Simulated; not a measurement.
# Si7H3: results and run times by method

Si7H3 has 10 atoms, and is taken here as neutral and with spin multiplicity 2. A run at the CCSD(T)/def2-SVP level (141 basis functions) took 49 s, on 4 threads of an Arm Neoverse V1, building on an earlier run. Every run below took under a minute.

Neighbour distances: Si–Si 2.26 to 2.49 Å, Si–H 1.51 to 1.52 Å. Single points, computed with an electronic-structure code. Settings: unrestricted; no search from other starts; started from an earlier run. Each run used 4 threads of an Arm Neoverse V1.

| Method | Basis | Energy (hartree) | Correlation energy (hartree) | Dipole (D) | Wall time | Notes |
| --- | --- | --- | --- | --- | --- | --- |
| BLYP-D4 | def2-TZVP (277 functions) | −2028.23186 | – | – | 12 s |  |
| PBE-D4 | def2-TZVP (277 functions) | −2027.20997 | – | 0.55 | 12 s | also forces |
| r²SCAN-D4 | def2-TZVP (277 functions) | −2028.01812 | – | – | 34 s |  |
| CAM-B3LYP-D4 | def2-TZVP (277 functions) | −2028.18854 | – | – | 38 s |  |
| PBE0-D4 | def2-TZVP (277 functions) | −2027.36856 | – | – | 44 s |  |
| CCSD(T) | def2-SVP (141 functions) | −2024.17996 | −0.72502 | – | 49 s | 35 frozen orbitals |

No ratio to PBE-D4/def2-TZVP is drawn for the higher levels, since the runs differ in settings. ⟨S²⟩ of the unrestricted determinant reaches 1.67, against 0.75 for a pure spin state. The T1 diagnostic reaches 0.058, so coupled cluster is less dependable here than usual.

The CCSD(T)/def2-SVP run was launched with `dft run in.yaml --threads 4 --pin off --events-out ev --progress --plain --max-ram 4787MiB`.

Times are wall-clock times, each measured once on a host shared with other jobs, which makes it rough. The program was a development build of December 2026, and later builds may differ in speed. Results belong to these settings; their convergence is not shown here.
